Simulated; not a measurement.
# CHGeO2 at 2 levels of theory: results, times and hardware

CHGeO2 has 5 atoms, and is taken here with a charge of −1 and with spin multiplicity 3, which need not be its ground state. A run at the r²SCAN-D4/def2-SVPD level (112 basis functions) took 1.2 s, on 2 threads of an AMD EPYC 9B45 (Zen 5). Every run below took under ten seconds.

Neighbour distances: Ge–O 2.03 Å, Ge–C 2.41 Å, C–O 1.36 Å, C–H 1.11 Å. Single points, run with an electronic-structure code. Settings: unrestricted. Hardware for each run: 2 threads of an AMD EPYC 9B45 (Zen 5).

| Method | Basis | Energy (hartree) | Wall time | Notes |
| --- | --- | --- | --- | --- |
| r²SCAN-D4 | def2-SVPD (112 functions) | −2265.65057 | 1.2 s | no search from other starts |
| HF | STO-3G (34 functions) | −2237.20779 | 0.12 s |  |

No cost ratio is given, since the runs differ in settings.

The r²SCAN-D4/def2-SVPD run was launched with `dft run input.yaml --threads 2 --pin off --max-ram 4350MiB --events-out events.jsonl --progress --plain --runs-dir runs`.

Each time is the wall time of a single run on a shared host, where other jobs can slow it. The times of the program are those of a development build of December 2026. Unless noted, its times include a search for a lower state from other starts. The results hold for the settings shown, and need not be converged.
